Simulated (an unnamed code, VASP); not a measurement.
# What PBE and r²SCAN cost for InB

The system is a crystal of composition InB. A run at the r²SCAN level (8 atoms, 6×12×6 k mesh) needed 30 min in VASP, with 1 MPI rank on an AMD EPYC (Zen 5).

Starting cell: 8 atoms, space group Pnma, edges of 6.667, 3.194 and 6.804 Å, angles of 90°, 18.11 Å³ per atom. Relaxation of cell and atoms, run with the unnamed code. Settings: plane waves to 420 eV with PAW; a 6×12×6 k mesh; no spin polarisation; PBE. Result: relaxed volume 17.74 Å³/atom, no gap.

Another cell: 8 atoms, space group Pnma, edges of 6.982, 3.141 and 6.230 Å, angles of 90°, 17.08 Å³ per atom. Single point with forces and stress, computed with VASP 6.6.1. Settings: plane waves to 550 eV with PAW (B, In_d); a 6×12×6 k mesh; no spin polarisation. r²SCAN took 30 min with 1 MPI rank on an AMD EPYC (Zen 5). Result: no gap, pressure 0.1 GPa, largest force 0.011 eV/Å.

The time of r²SCAN includes a first step with PBE, which took 5.9 min.

Each step of the r²SCAN run was launched with `mpirun -np 1 vasp_std > vasp.out`.

Each time is the wall time of a single run on a host shared with other jobs, which makes it rough. The unnamed code was a development build of December 2026. Results belong to these settings; their convergence is not shown here.
